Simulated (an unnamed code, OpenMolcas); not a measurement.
# CH2ClI at 2 levels of theory: results, times and hardware

CH2ClI has 5 atoms, and is taken here with a charge of −1 and with spin multiplicity 2. A run at the CCSD(T)/def2-SVP level (68 basis functions) took 31 s in OpenMolcas, on 1 thread of an Arm Neoverse V1.

Neighbour distances: C–I 2.15 Å, C–Cl 1.76 Å, C–H 1.09 Å. Single point, run with OpenMolcas 26.06. Settings: def2-SVP (68 functions); restricted open-shell; core potential. CCSD(T) (10 frozen orbitals) took 31 s on 1 thread of an Arm Neoverse V1. Result: energy −795.38135 hartree.

Another geometry was used too. Neighbour distances: C–I 2.18 Å, C–Cl 1.77 Å, C–H 1.09 Å. Single point, run with the unnamed code. Settings: def2-TZVPD (160 functions); unrestricted; no search from other starts; core potential; PBE0. Result: energy −797.05654 hartree.

The CCSD(T)/def2-SVP run was launched with `pymolcas job.input > job.log`.

Times are wall-clock times, each measured once on a host shared with other jobs, which makes it rough. Results belong to these settings; their convergence is not shown here.
